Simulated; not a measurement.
MoCu12: results and run times by method

MoCu12 has 13 atoms, and is taken here as neutral and with spin multiplicity 1. A run at the RPA@PBE/def2-SVP level (403 basis functions) took 28 s, on one NVIDIA H100 GPU and 2 threads of an AMD EPYC 7R13 (Zen 3), building on an earlier run.

Neighbour distances: Mo–Cu 2.44 to 2.77 Å, Cu–Cu 2.35 to 2.95 Å. Single points, computed with an electronic-structure code. Settings: no search from other starts; core potential; started from an earlier run. Each one ran with one NVIDIA H100 GPU and 2 threads of an AMD EPYC 7R13 (Zen 3).

Method     Basis                      Energy (hartree)  Correlation energy (hartree)  HOMO–LUMO gap (eV)  Dipole (D)  Wall time  Notes
PBE-D4     def2-TZVP (580 functions)  −19752.14682      –                             0.37                1.97        6.0 s      density fitting; also forces
revPBE-D4  def2-TZVP (580 functions)  −19753.89286      –                             0.39                –           7.0 s      density fitting
r²SCAN-D4  def2-TZVP (580 functions)  −19754.83509      –                             0.47                –           7.0 s      density fitting
PBE0-D4    def2-TZVP (580 functions)  −19751.90313      –                             1.54                –           17 s       density fitting
MP2        def2-SVP (403 functions)   −19736.38195      −4.54240                      –                   –           30 s       108 frozen orbitals
RPA@PBE    def2-SVP (403 functions)   −19737.07743      −5.84403                      –                   –           28 s       108 frozen orbitals

No ratio to PBE-D4/def2-TZVP is drawn for the higher levels, since the runs differ in settings.

The RPA@PBE/def2-SVP run was launched with:
    dft run in.yaml --threads 2 --pin off --events-out ev --progress --plain --max-ram 31744MiB --backend cuda --devices 0, --max-vram 18GiB

Each time is the wall time of a single run on a host shared with other jobs, which makes it rough. Other jobs may have used the GPU too. The program was a development build of December 2026, and later builds may differ in speed. The results hold for the settings shown, and need not be converged.
